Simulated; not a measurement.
What r²SCAN and PBE0 cost for C3H6GeO

C3H6GeO (SMILES O=[C]1C[CH2][GeH2]1) has 11 atoms, and is taken here as neutral and with spin multiplicity 3, which need not be its ground state. A run at the PBE0/def2-TZVPD level (259 basis functions) finished in 22 s, on 2 threads of an Intel Xeon at 2.7 GHz. Every run below took under a minute.

Neighbour distances include: Ge–C 2.00 to 2.06 Å, C–O 1.19 Å, C–C 1.55 Å, Ge–H 1.55 Å. Single point, run with an electronic-structure code. Settings: def2-TZVPD (259 functions); unrestricted. PBE0 took 22 s on 2 threads of an Intel Xeon at 2.7 GHz. Result: energy −2269.60680 hartree.

Another geometry was used too. Neighbour distances include: Ge–C 2.01 to 2.04 Å, C–O 1.19 Å, C–C 1.51 to 1.54 Å, Ge–H 1.52 Å. Single point, computed with an electronic-structure code. Settings: def2-SVP (118 functions); unrestricted; no search from other starts. r²SCAN-D4 took 6.0 s on 2 threads of an Intel Xeon at 2.7 GHz. Result: energy −2269.49500 hartree.

The PBE0/def2-TZVPD run was launched with:
    dft run input.yaml --threads 2 --pin off --max-ram 4350MiB --events-out events.jsonl --progress --plain --runs-dir runs

Each time is the wall time of a single run on a host shared with other jobs, which makes it rough. The program was a development build of December 2026, and later builds may differ in speed. Unless noted, its times include a search for a lower state from other starts. Results belong to these settings; their convergence is not shown here.
